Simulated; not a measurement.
# Timings for GeSF3: r²SCAN, CCSD(T) and more

GeSF3 (SMILES [F][Ge]([F])([F])[S-]) has 5 atoms, and is taken here with a charge of −1 and with spin multiplicity 1. A run at the CCSD(T)/def2-SVPD level (134 basis functions) took 26 s, on 2 threads of an Intel Xeon Platinum 8259CL (Cascade Lake). Every run below took under a minute.

Neighbour distances: Ge–S 2.07 Å, Ge–F 1.77 Å. Single points, run with an electronic-structure code. Each one ran with 2 threads of an Intel Xeon Platinum 8259CL (Cascade Lake).
- PBE0 (def2-TZVPD, 220 functions; also forces): 9.3 s; energy −2774.44737 hartree, HOMO–LUMO gap 5.77 eV
- MP2 (def2-TZVPPD, 225 functions; 17 frozen orbitals): 7.2 s; energy −2772.78931 hartree, correlation energy −1.18544 hartree
- CCSD(T) (def2-SVPD, 134 functions; 17 frozen orbitals): 26 s; energy −2771.83516 hartree, correlation energy −0.99278 hartree

No ratio to PBE0/def2-TZVPD is drawn for MP2/def2-TZVPPD or CCSD(T)/def2-SVPD, since the runs differ in settings.

Another geometry was used too. Neighbour distances: Ge–S 2.09 Å, Ge–F 1.81 Å. Single point, computed with an electronic-structure code. Settings: def2-SVPD (134 functions); no search from other starts. r²SCAN-D4 took 2.1 s on 2 threads of an Intel Xeon Platinum 8259CL (Cascade Lake). Result: energy −2774.23040 hartree, HOMO–LUMO gap 4.51 eV.

The CCSD(T)/def2-SVPD run was launched with `dft run input.yaml --threads 2 --pin off --max-ram 4350MiB --events-out events.jsonl --progress --plain --runs-dir runs`.

Each time is the wall time of a single run on a host shared with other jobs, which makes it rough. The times of the program are those of a development build of December 2026. Unless noted, its times include a search for a lower state from other starts. Results belong to these settings; their convergence is not shown here.
